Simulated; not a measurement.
Timings for Cd4O3: PBE, RPA@PBE and more

Cd4O3 has 7 atoms, and is taken here with a charge of +1 and with spin multiplicity 2. A run at the RPA@PBE/def2-TZVP level (253 basis functions) finished in 37 s, on 4 threads of an Arm Neoverse V1, building on an earlier run.

Neighbour distances: Cd–Cd 2.65 to 3.20 Å, Cd–O 1.99 to 2.38 Å, O–O 1.29 Å. Single points, run with an electronic-structure code. Settings: def2-TZVP (253 functions); unrestricted; no search from other starts; core potential; started from an earlier run. Each one ran with 4 threads of an Arm Neoverse V1.

Method     Energy (hartree)  Correlation energy (hartree)  Wall time  Notes
LDA        −893.79650        –                             4.9 s
PBE-D4     −896.34707        –                             9.5 s      also forces
r²SCAN-D4  −896.65867        –                             27 s
HSE06-D4   −896.25295        –                             30 s
PBE0-D4    −896.26540        –                             33 s
MP2        −894.52751        −2.69879                      34 s       3 frozen orbitals
RPA@PBE    −895.33007        −3.66657                      37 s       3 frozen orbitals

No ratio to PBE-D4 is drawn for the higher levels, since the runs differ in settings.

The RPA@PBE run was launched with:
    dft run in.yaml --threads 4 --pin off --events-out ev --progress --plain --max-ram 4787MiB

Times are wall-clock times, each measured once on a shared host, where other jobs can slow it. The program was a development build of December 2026, and later builds may differ in speed. The results hold for the settings shown, and need not be converged.
